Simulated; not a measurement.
# The cost of calculations on C14H10IN3

C14H10IN3 (SMILES N#C[N-]C#N.c1ccc([I+]c2ccccc2)cc1) has 28 atoms, and is taken here as neutral and with spin multiplicity 3, which need not be its ground state. A run at the PBE0-D4/def2-TZVP level (637 basis functions) finished in 21 s, on one NVIDIA H100 GPU and 2 threads of an AMD EPYC 7R13 (Zen 3). Every run below took under a minute.

Neighbour distances: C–I 2.15 Å, C–N 1.19 to 1.30 Å, C–C 1.40 Å, C–H 1.10 Å. No bond of normal length joins C2N3 and C12H10I, which come within 2.47 Å. Single points, computed with an electronic-structure code. Settings: def2-TZVP (637 functions); unrestricted; no search from other starts; density fitting; core potential. Hardware for each run: one NVIDIA H100 GPU and 2 threads of an AMD EPYC 7R13 (Zen 3).

| Method | Energy (hartree) | Wall time | Notes |
| --- | --- | --- | --- |
| PBE-D4 | −1000.65409 | 15 s | started from an earlier run |
| PBE0-D4 | −1000.68557 | 21 s |  |

No ratio is drawn from the two times, since the runs differ in settings.

The PBE0-D4 run was launched with `dft run in.yaml --threads 2 --pin off --events-out ev --progress --plain --max-ram 32768MiB --backend cuda --devices 0, --max-vram 18GiB`.

Times are wall-clock times, each measured once on a host shared with other jobs, which makes it rough. Other jobs may have used the GPU too. The program was a development build of December 2026, and later builds may differ in speed. The results hold for the settings shown, and need not be converged.
